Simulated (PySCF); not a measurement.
# What KT2 and PBE0 cost for C3H12AsB

C3H12AsB has 17 atoms, and is taken here as neutral and with spin multiplicity 1. An NMR calculation at the PBE0/pcSseg-1 level (169 basis functions) took 29 s in PySCF, on 1 thread of an Arm Neoverse V1.

Neighbour distances: C–As 1.93 Å, B–As 2.02 Å, C–H 1.10 Å, B–H 1.22 Å. NMR calculations, computed with PySCF 2.14.0 (with in-house routines). Settings: pcSseg-1 (169 functions); density fitting. Each run used 1 thread of an Arm Neoverse V1.
- KT2: 29 s; mean C shielding 169.8 ppm, mean H shielding 30.15 ppm, HOMO–LUMO gap 6.61 eV
- PBE0 (also field gradients and fields on a grid): 29 s; mean C shielding 172.0 ppm, mean H shielding 30.27 ppm, HOMO–LUMO gap 8.59 eV

No cost ratio is given, since the runs differ in settings.

Each time is the wall time of a single run on a shared host, where other jobs can slow it. The results hold for the settings shown, and need not be converged.
